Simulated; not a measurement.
# Timings for C8H20O3Si: PBE, PBE0 and more

C8H20O3Si has 32 atoms, and is taken here with a charge of −1 and with spin multiplicity 2. A run at the PBE0-D4/def2-SVP level (272 basis functions) needed 20 s, on 4 threads of an Arm Neoverse V2. Every run below took under a minute.

Neighbour distances include: Si–O 1.67 to 1.68 Å, Si–C 1.88 Å, C–C 1.53 to 1.54 Å, O–H 0.97 Å. Single points, run with an electronic-structure code. Settings: def2-SVP (272 functions); unrestricted; no search from other starts. Hardware for each run: 4 threads of an Arm Neoverse V2.
- PBE-D4 (started from an earlier run): 10 s; energy −830.84023 hartree
- revPBE-D4 (started from an earlier run): 10 s; energy −831.49740 hartree
- PBE0-D4: 20 s; energy −830.92128 hartree

No ratio to PBE-D4 is drawn for PBE0-D4, since the runs differ in settings. The highest filled level lies above zero in at least one run, where the extra charge is then held only by the finite basis.

The PBE0-D4 run was launched with `dft run in.yaml --threads 4 --pin off --events-out ev --progress --plain --max-ram 6963MiB`.

Times are wall-clock times, each measured once on a shared host, where other jobs can slow it. The times of the program are those of a development build of December 2026. Results belong to these settings; their convergence is not shown here.
